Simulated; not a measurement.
# Timings for C2H3Si2: HF and r²SCAN

C2H3Si2 (SMILES C1=C[SiH2][Si-]=1) has 7 atoms, and is taken here with a charge of −1 and with spin multiplicity 1. A run at the r²SCAN-D4/def2-SVPD level (112 basis functions) finished in 3.3 s, on 2 threads of an Intel Xeon at 2.5 GHz (Skylake/Cascade Lake). Every run below took under ten seconds.

Neighbour distances include: Si–Si 2.27 Å, Si–C 1.88 to 1.93 Å, C–C 1.37 Å, Si–H 1.51 to 1.54 Å. Single points, run with an electronic-structure code. Each one ran with 2 threads of an Intel Xeon at 2.5 GHz (Skylake/Cascade Lake).

| Method | Basis | Energy (hartree) | HOMO–LUMO gap (eV) | Wall time | Notes |
| --- | --- | --- | --- | --- | --- |
| r²SCAN-D4 | def2-SVPD (112 functions) | −656.55068 | 1.32 | 3.3 s | no search from other starts |
| HF | STO-3G (31 functions) | −647.38573 | – | 0.41 s |  |

No cost ratio is given, since the runs differ in settings. The highest filled level lies above zero in at least one run, where the extra charge is then held only by the finite basis.

The r²SCAN-D4/def2-SVPD run was launched with `dft run input.yaml --threads 2 --pin off --max-ram 4350MiB --events-out events.jsonl --progress --plain --runs-dir runs`.

Times are wall-clock times, each measured once on a host shared with other jobs, which makes it rough. The program was a development build of December 2026, and later builds may differ in speed. Unless noted, its times include a search for a lower state from other starts. The results hold for the settings shown, and need not be converged.
